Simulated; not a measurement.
# The cost of calculations on C4H7ClO2S

C4H7ClO2S (SMILES CC(Cl)=CS(C)(=O)=O) has 15 atoms, and is taken here as neutral and with spin multiplicity 1. A run at the r²SCAN-D4/def2-SVP level (155 basis functions) took 2.2 s, on 4 threads of an Arm Neoverse V2.

Neighbour distances include: S–O 1.44 Å, C–Cl 1.72 Å, C–S 1.80 to 1.82 Å, C–C 1.32 to 1.49 Å. Single points, computed with an electronic-structure code. Each run used 4 threads of an Arm Neoverse V2.

| Method | Basis | Energy (hartree) | Wall time | Notes |
| --- | --- | --- | --- | --- |
| r²SCAN-D4 | def2-SVP (155 functions) | −1164.66767 | 2.2 s | no search from other starts |
| HF | STO-3G (55 functions) | −1148.69729 | 0.22 s |  |

No cost ratio is given, since the runs differ in settings.

The r²SCAN-D4/def2-SVP run was launched with `dft run input.yaml --threads 4 --pin off --max-ram 7830MiB --events-out events.jsonl --progress --plain --runs-dir runs`.

Each time is the wall time of a single run on a shared host, where other jobs can slow it. The times of the program are those of a development build of December 2026. Unless noted, its times include a search for a lower state from other starts. Results belong to these settings; their convergence is not shown here.
